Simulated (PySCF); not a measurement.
C8H8: results and run times by method

C8H8 (SMILES C#CC1(C2=CC2)CC1) has 16 atoms, and is taken here as neutral and with spin multiplicity 1. A run at the ωB97X-D3(BJ)/ma-def2-SVP level (184 basis functions) needed 11 s in PySCF, on 1 thread of an Arm Neoverse V1.

Neighbour distances: C–C 1.21 to 1.53 Å, C–H 1.07 to 1.10 Å. Single points, run with PySCF 2.14.0 (with in-house routines). Settings: density fitting. Hardware for each run: 1 thread of an Arm Neoverse V1.

Method        Basis                        Energy (hartree)  HOMO–LUMO gap (eV)  Dipole (D)  Wall time  Notes
TPSSh-D3(BJ)  cc-pVDZ (152 functions)      −309.53798        5.89                0.82        18 s
ωB97X-D3(BJ)  ma-def2-SVP (184 functions)  −309.42162        10.57               1.17        11 s       continuum solvent, ethanol

No cost ratio is given, since the runs differ in settings.

Each time is the wall time of a single run on a host shared with other jobs, which makes it rough. Results belong to these settings; their convergence is not shown here.
